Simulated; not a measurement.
# What PBEsol and HSE06 cost for LiB32N32

The system is a supercell of composition LiB32N32 with a charge of −1 per cell. A run at the HSE06 level (65 atoms, 1×1×1 shifted k mesh) needed 53 s, on 7 threads of an Arm Neoverse V2. Every run below took under a minute.

Cell: 65 atoms, edges of 7.212 Å, angles of 90°, 5.77 Å³ per atom. Single point with forces, populations and analysis of states, computed with an electronic-structure code. Settings: plane waves to 420 eV with PAW; a 1×1×1 shifted k mesh; no spin polarisation; symmetry off. HSE06 took 53 s on 7 threads of an Arm Neoverse V2. Result: gap 1.01 eV, largest force 0.066 eV/Å.

At one k point in this cell, the results of HSE06 may be off.

Starting cell: 65 atoms, edges of 7.212 Å, angles of 90°, 5.77 Å³ per atom. Its atoms' positions may differ from those above. Relaxation of the atoms, computed with an electronic-structure code. Further output: populations. Settings: plane waves to 420 eV with PAW; a 1×1×1 shifted k mesh; no spin polarisation; symmetry off. PBEsol took 39 s on 7 threads of an Arm Neoverse V2. Result: gap 0.51 eV.

The HSE06 run was launched with `dft run in.yaml --threads 7 --pin off --max-ram 13300MiB --runs-dir r --events-out ev --progress --plain`.

Times are wall-clock times, each measured once on a shared host, where other jobs can slow it. The times of the program are those of a development build of December 2026. Gaps lie between the cell's highest filled and lowest empty level on the k mesh. The 1×1×1 mesh is coarse, and a denser one would cost more. Results belong to these settings; their convergence is not shown here.
